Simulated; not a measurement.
# What LDA and CCSD(T) cost for GeSiH4OCl2

GeSiH4OCl2 (SMILES O[SiH](Cl)[GeH2][Cl]) has 9 atoms, and is taken here as neutral and with spin multiplicity 1. A run at the CCSD(T)/def2-TZVPP level (261 basis functions) finished in 2.0 min, on 4 threads of an Intel Xeon Platinum 8488C (Sapphire Rapids).

Neighbour distances include: Ge–Cl 2.18 Å, Ge–Si 2.39 Å, Si–Cl 2.06 Å, Si–O 1.63 Å. Single points, run with an electronic-structure code. Each run used 4 threads of an Intel Xeon Platinum 8488C (Sapphire Rapids).

| Method | Basis | Energy (hartree) | Correlation energy (hartree) | HOMO–LUMO gap (eV) | Dipole (D) | Wall time | Notes |
| --- | --- | --- | --- | --- | --- | --- | --- |
| LDA | def2-TZVPP (261 functions) | −3356.90151 | – | 4.76 | – | 1.1 s |  |
| BLYP-D4 | def2-TZVPP (261 functions) | −3364.79541 | – | 4.93 | – | 1.5 s |  |
| B97M-V | def2-TZVPP (261 functions) | −3364.02920 | – | 5.51 | – | 4.5 s |  |
| r²SCAN-D4 | def2-TZVPP (261 functions) | −3364.62208 | – | 5.45 | 1.54 | 3.0 s | also forces |
| HSE06-D4 | def2-TZVPP (261 functions) | −3363.96625 | – | 6.18 | – | 2.9 s |  |
| PBE0-D4 | def2-TZVPP (261 functions) | −3363.99155 | – | 6.95 | – | 3.0 s |  |
| r²SCANh-D4 | def2-TZVPP (261 functions) | −3364.60560 | – | 6.18 | – | 3.8 s |  |
| PBE-QIDH | def2-TZVPP (261 functions) | −3363.39738 | – | – | – | 4.5 s | 25 frozen orbitals |
| MP2 | def2-QZVPP (476 functions) | −3362.12440 | −1.32451 | – | – | 17 s | 25 frozen orbitals |
| RPA@PBE | def2-TZVPP (261 functions) | −3362.24298 | −1.60576 | – | – | 3.5 s | 25 frozen orbitals |
| CCSD(T) | def2-TZVPP (261 functions) | −3361.80170 | −1.08225 | – | – | 2.0 min | 25 frozen orbitals |

With matching settings and hardware, PBE-QIDH/def2-TZVPP took about 4.1 times as long as LDA/def2-TZVPP, RPA@PBE/def2-TZVPP about 3.2 times and CCSD(T)/def2-TZVPP about 110 times. No ratio to LDA/def2-TZVPP is drawn for r²SCAN-D4/def2-TZVPP or MP2/def2-QZVPP, since the runs differ in settings.

The CCSD(T)/def2-TZVPP run was launched with `dft run in.yaml --threads 4 --pin off --events-out ev --progress --plain --max-ram 10444MiB`.

Times are wall-clock times, each measured once on a shared host, where other jobs can slow it. The program was a development build of December 2026, and later builds may differ in speed. Unless noted, its times include a search for a lower state from other starts. The results hold for the settings shown, and need not be converged.
